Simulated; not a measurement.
# BaZnSe2 at 3 levels of theory: results, times and hardware

The system is a periodic cell of composition BaZnSe2. A run at the HSE06 level (4 atoms, 4×4×4 k mesh) took 80 s, on 4 threads of an Arm Neoverse V2. Every run below took under five minutes.

Cell: 4 atoms, edges of 4.389, 4.389 and 6.171 Å, angles of 90°, 90° and 90.3°, 29.72 Å³ per atom. Single points with forces, stress and bands on a path, computed with an electronic-structure code. Settings: no spin polarisation. Each run used 4 threads of an Arm Neoverse V2.
- PBE (plane waves to 420 eV with PAW; 6×6×4 mesh): 2.8 s; no gap, pressure 0.8 GPa
- r²SCAN (plane waves to 500 eV with PAW; 6×6×4 mesh): 6.6 s; no gap, pressure 0.0 GPa
- HSE06 (plane waves to 420 eV with PAW; 4×4×4 mesh): 80 s; no gap, pressure −0.2 GPa

No ratio to PBE is drawn for r²SCAN or HSE06, since the runs differ in settings.

The HSE06 run was launched with `dft run input.yaml --threads 4 --pin off --max-ram 3686MiB --backend cpu --events-out ev --progress --plain --runs-dir out`.

Times are wall-clock times, each measured once on a host shared with other jobs, which makes it rough. The program was a development build of December 2026, and later builds may differ in speed. Results belong to these settings; their convergence is not shown here.
